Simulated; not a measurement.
# C5H7GeP: results and run times by method

C5H7GeP (SMILES [GeH3][c]1ccpcc1) has 14 atoms, and is taken here as neutral and with spin multiplicity 1. A run at the CCSD(T)/def2-SVP level (155 basis functions) took 93 s, on 2 threads of an Intel Xeon at 2.5 GHz (Skylake/Cascade Lake). Every run below took under five minutes.

Neighbour distances include: Ge–C 1.97 Å, C–P 1.74 Å, C–C 1.39 to 1.41 Å, Ge–H 1.54 Å. Single points, run with an electronic-structure code. Hardware for each run: 2 threads of an Intel Xeon at 2.5 GHz (Skylake/Cascade Lake).
- MP2 (def2-TZVPP, 343 functions; 19 frozen orbitals): 45 s; energy −2610.77044 hartree, correlation energy −1.20088 hartree
- CCSD(T) (def2-SVP, 155 functions; 19 frozen orbitals): 93 s; energy −2610.07244 hartree, correlation energy −1.09377 hartree

No cost ratio is given, since the runs differ in settings.

Another geometry was used too. Neighbour distances include: Ge–C 1.95 Å, C–P 1.73 to 1.74 Å, C–C 1.38 to 1.39 Å, Ge–H 1.49 to 1.50 Å. Single point, computed with an electronic-structure code. Settings: def2-SVP (155 functions); no search from other starts. r²SCAN-D4 took 6.3 s on 2 threads of an Intel Xeon at 2.5 GHz (Skylake/Cascade Lake). Result: energy −2612.42032 hartree, HOMO–LUMO gap 4.17 eV.

The CCSD(T)/def2-SVP run was launched with `dft run input.yaml --threads 2 --pin off --max-ram 5220MiB --events-out events.jsonl --progress --plain --runs-dir runs`.

Times are wall-clock times, each measured once on a host shared with other jobs, which makes it rough. The program was a development build of December 2026, and later builds may differ in speed. Unless noted, its times include a search for a lower state from other starts. Results belong to these settings; their convergence is not shown here.
